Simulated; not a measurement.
# What HF and r²SCAN cost for C3H5ClGeN2

C3H5ClGeN2 (SMILES Clc1cn[c]([GeH3])[nH]1) has 12 atoms, and is taken here as neutral and with spin multiplicity 1. A run at the r²SCAN-D4/def2-SVP level (145 basis functions) finished in 7.2 s, on 2 threads of an Intel Xeon at 2.5 GHz (Skylake/Cascade Lake).

Neighbour distances include: Ge–C 1.93 Å, C–Cl 1.71 Å, C–N 1.31 to 1.36 Å, C–C 1.37 Å. Single points, run with an electronic-structure code. Each run used 2 threads of an Intel Xeon at 2.5 GHz (Skylake/Cascade Lake).
- r²SCAN-D4 (def2-SVP, 145 functions; no search from other starts): 7.2 s; energy −2763.28454 hartree, HOMO–LUMO gap 5.11 eV
- HF (STO-3G, 57 functions): 2.1 s; energy −2728.93740 hartree

No cost ratio is given, since the runs differ in settings.

The r²SCAN-D4/def2-SVP run was launched with `dft run input.yaml --threads 2 --pin off --max-ram 5220MiB --events-out events.jsonl --progress --plain --runs-dir runs`.

Each time is the wall time of a single run on a host shared with other jobs, which makes it rough. The program was a development build of December 2026, and later builds may differ in speed. Unless noted, its times include a search for a lower state from other starts. The results hold for the settings shown, and need not be converged.
